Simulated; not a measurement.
# How long does CCSD(T) take for H3SeSO?

H3SeSO has 6 atoms, and is taken here with a charge of +1 and with spin multiplicity 1. A run at the CCSD(T)/def2-TZVPP level (163 basis functions) took 62 s, on 2 threads of an Arm Neoverse V1.

Neighbour distances: S–O 1.56 Å, Se–H 1.47 Å, O–H 0.98 Å. No bond of normal length joins HSO and H2Se, which come within 17.75 Å. Single points, computed with an electronic-structure code. Settings: def2-TZVPP (163 functions). Hardware for each run: 2 threads of an Arm Neoverse V1.

| Method | Energy (hartree) | Correlation energy (hartree) | HOMO–LUMO gap (eV) | Wall time | Notes |
| --- | --- | --- | --- | --- | --- |
| PBE-D4 | −2875.83880 | – | – | 2.5 s |  |
| r²SCAN-D4 | −2876.35680 | – | – | 6.0 s |  |
| B3LYP-D4 | −2876.48483 | – | – | 3.5 s |  |
| PBE0-D4 | −2875.91138 | – | 0.18 | 3.7 s |  |
| ωB97M-V | −2876.20169 | – | – | 18 s |  |
| CCSD(T) | −2874.35423 | −0.74245 | – | 62 s | 15 frozen orbitals |

On like hardware and at like settings, r²SCAN-D4 took about 2.4 times as long as PBE-D4, ωB97M-V about 7.2 times and CCSD(T) about 25 times.

The CCSD(T) run was launched with `dft run in.yaml --threads 2 --pin off --events-out ev --progress --plain --max-ram 4352MiB`.

Each time is the wall time of a single run on a shared host, where other jobs can slow it. The times of the program are those of a development build of December 2026. Unless noted, its times include a search for a lower state from other starts. Results belong to these settings; their convergence is not shown here.
